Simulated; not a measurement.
# Li3Si at 11 levels of theory: results, times and hardware

Li3Si has 4 atoms, and is taken here as neutral and with spin multiplicity 4, which need not be its ground state. A run at the CCSD(T)/def2-TZVPP level (99 basis functions) finished in 17 s, on 4 threads of an Intel Xeon at 2.5 GHz, building on an earlier run. Every run below took under a minute.

Neighbour distances: Li–Si 2.46 to 2.54 Å, Li–Li 2.69 Å. Single points, computed with an electronic-structure code. Settings: unrestricted; started from an earlier run. Each run used 4 threads of an Intel Xeon at 2.5 GHz.

| Method | Basis | Energy (hartree) | Correlation energy (hartree) | Wall time | Notes |
| --- | --- | --- | --- | --- | --- |
| BLYP-D4 | def2-TZVP (79 functions) | −311.97929 | – | 4.2 s | no search from other starts |
| PBE-D4 | def2-TZVP (79 functions) | −311.77414 | – | 3.7 s | no search from other starts |
| B97M-V | def2-TZVP (79 functions) | −311.98232 | – | 9.0 s | no search from other starts |
| r²SCAN-D4 | def2-TZVP (79 functions) | −311.94559 | – | 6.5 s | no search from other starts |
| LC-ωPBE | def2-TZVP (79 functions) | −311.83959 | – | 6.5 s | no search from other starts |
| PBE0-D4 | def2-TZVP (79 functions) | −311.81145 | – | 10 s |  |
| r²SCAN0-D4 | def2-TZVP (79 functions) | −311.94036 | – | 6.5 s | no search from other starts |
| PBE-QIDH | def2-TZVP (79 functions) | −311.72481 | – | 7.0 s | 5 frozen orbitals; no search from other starts |
| MP2 | def2-TZVP (79 functions) | −311.43709 | −0.19420 | 2.5 s | 5 frozen orbitals; no search from other starts |
| RPA@PBE | def2-TZVP (79 functions) | −311.64947 | −0.43100 | 5.5 s | 5 frozen orbitals; no search from other starts |
| CCSD(T) | def2-TZVPP (99 functions) | −311.48554 | −0.24125 | 17 s | 5 frozen orbitals; no search from other starts |

No ratio to PBE-D4/def2-TZVP is drawn for the higher levels, because of different settings or a start from an earlier run.

The CCSD(T)/def2-TZVPP run was launched with `dft run in.yaml --threads 4 --pin off --events-out ev --progress --plain --max-ram 3916MiB`.

Times are wall-clock times, each measured once on a shared host, where other jobs can slow it. The program was a development build of December 2026, and later builds may differ in speed. Unless noted, its times include a search for a lower state from other starts. The results hold for the settings shown, and need not be converged.
